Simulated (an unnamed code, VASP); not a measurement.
# The cost of calculations on SrIr

The system is a crystal of composition SrIr. A run at the r²SCAN+U level (2 atoms, 6×6×6 k mesh) needed 58 s in VASP, with 1 MPI rank on an AMD EPYC (Zen 5).

Starting cell: 2 atoms, space group Fm-3m, edges of 4.506 Å, angles of 60°, 32.34 Å³ per atom. Relaxation of cell and atoms, computed with the unnamed code. Further output: fields on a grid. Settings: plane waves to 420 eV with PAW; an 11×11×11 k mesh; no spin polarisation; PBEsol. Result: relaxed volume 26.81 Å³/atom, no gap.

Another cell: 2 atoms, space group Fm-3m, edges of 4.019 Å, angles of 60°, 22.96 Å³ per atom. Single point, run with VASP 6.6.1. Settings: plane waves to 550 eV with PAW (Ir, Sr_sv); a 6×6×6 k mesh; no spin polarisation. r²SCAN+U (U = 5 eV on Ir) took 58 s with 1 MPI rank on an AMD EPYC (Zen 5). Result: no gap, pressure 5.4 GPa.

The time of r²SCAN+U includes a first step with PBE, which took 12 s.

Each step of the r²SCAN+U run was launched with `mpirun -np 1 vasp_std > vasp.out`.

Times are wall-clock times, each measured once on a shared host, where other jobs can slow it. The unnamed code was a development build of December 2026. The results hold for the settings shown, and need not be converged.
